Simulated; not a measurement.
# Timings for C5H5ClSe: r²SCAN, CCSD(T) and more

C5H5ClSe (SMILES C#CC=C(Cl)[Se]C) has 12 atoms, and is taken here as neutral and with spin multiplicity 1. A run at the CCSD(T)/def2-SVP level (145 basis functions) took 56 s, on 4 threads of an Arm Neoverse N1. Every run below took under a minute.

Neighbour distances: C–Se 1.91 to 1.96 Å, C–Cl 1.74 Å, C–C 1.22 to 1.42 Å, C–H 1.07 to 1.10 Å. Single points, run with an electronic-structure code. Each one ran with 4 threads of an Arm Neoverse N1.
- MP2 (def2-TZVPP, 315 functions; 19 frozen orbitals): 17 s; energy −3052.83478 hartree, correlation energy −1.25996 hartree
- CCSD(T) (def2-SVP, 145 functions; 19 frozen orbitals): 56 s; energy −3052.01657 hartree, correlation energy −1.11478 hartree

No cost ratio is given, since the runs differ in settings.

Another geometry was used too. Neighbour distances: C–Se 1.91 to 1.95 Å, C–Cl 1.72 Å, C–C 1.20 to 1.40 Å, C–H 1.05 to 1.09 Å. Single point, run with an electronic-structure code. Settings: def2-SVP (145 functions); no search from other starts. r²SCAN-D4 took 3.3 s on 4 threads of an Arm Neoverse N1. Result: energy −3054.46423 hartree.

The CCSD(T)/def2-SVP run was launched with `dft run input.yaml --threads 4 --pin off --max-ram 7830MiB --events-out events.jsonl --progress --plain --runs-dir runs`.

Each time is the wall time of a single run on a shared host, where other jobs can slow it. The times of the program are those of a development build of December 2026. Unless noted, its times include a search for a lower state from other starts. The results hold for the settings shown, and need not be converged.
